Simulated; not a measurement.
C4H14Be2N2 at 8 levels of theory: results, times and hardware

C4H14Be2N2 has 22 atoms, and is taken here as neutral and with spin multiplicity 1. A run at the RPA@PBE/def2-TZVP level (308 basis functions) needed 17 s, on 4 threads of an Arm Neoverse V1, building on an earlier run. Every run below took under a minute.

Neighbour distances include: C–N 1.47 Å, Be–N 1.72 Å, Be–Be 2.31 Å, C–H 1.11 Å. Single points, run with an electronic-structure code. Settings: def2-TZVP (308 functions); no search from other starts; started from an earlier run. Hardware for each run: 4 threads of an Arm Neoverse V1.

Method        Energy (hartree)  Correlation energy (hartree)  HOMO–LUMO gap (eV)  Dipole (D)  Wall time  Notes
BLYP-D4       −299.90325        –                             4.37                –           5.5 s
PBE-D4        −299.59947        –                             4.32                0.33        6.5 s      also forces
B97M-V        −300.05030        –                             4.79                –           25 s
r²SCAN-D4     −299.83644        –                             4.93                –           10 s
CAM-B3LYP-D4  −299.86826        –                             8.79                –           9.0 s
PBE0-D4       −299.65132        –                             6.46                –           7.5 s
MP2           −299.22693        −1.26281                      –                   –           11 s       6 frozen orbitals
RPA@PBE       −300.03553        −2.14186                      –                   –           17 s       6 frozen orbitals

No ratio to PBE-D4 is drawn for the higher levels, since the runs differ in settings.

The RPA@PBE run was launched with:
    dft run in.yaml --threads 4 --pin off --events-out ev --progress --plain --max-ram 4787MiB

Times are wall-clock times, each measured once on a shared host, where other jobs can slow it. The times of the program are those of a development build of December 2026. Results belong to these settings; their convergence is not shown here.
